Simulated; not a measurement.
# How long does PBE0 take for SiH3Cl2?

SiH3Cl2 has 6 atoms, and is taken here as neutral and with spin multiplicity 2. A geometry optimisation at the PBE0/def2-SVP level (69 basis functions) took 9.5 s, on 2 threads of an Arm Neoverse V1.

Neighbour distances at the start: Si–Cl 2.06 Å, Si–H 1.50 Å, H–H 0.72 Å. No bond of normal length joins SiHCl2 and H2, which come within 2.67 Å. Geometry optimisation, computed with an electronic-structure code. Settings: def2-SVP (69 functions); unrestricted. PBE0 took 9.5 s on 2 threads of an Arm Neoverse V1. Result: energy −1210.89763 hartree, dipole 1.18 D.

Neighbour distances at the start: Si–Cl 2.06 Å, Si–H 1.48 Å, H–H 0.71 Å. No bond of normal length joins SiHCl2 and H2, which come within 2.67 Å. Geometry optimisation, run with an electronic-structure code. Settings: def2-SVP (69 functions); unrestricted. HF took 19 s on 1 thread of an Arm Neoverse V2. Result: energy −1209.31965 hartree, dipole 1.64 D.

The PBE0 run was launched with `dft run input.yaml --threads 2 --pin off --max-ram 3072MiB --backend cpu --events-out ev --progress --plain --runs-dir out`.

Each time is the wall time of a single run on a shared host, where other jobs can slow it. The program was a development build of December 2026, and later builds may differ in speed. Unless noted, its times include a search for a lower state from other starts. The results hold for the settings shown, and need not be converged.
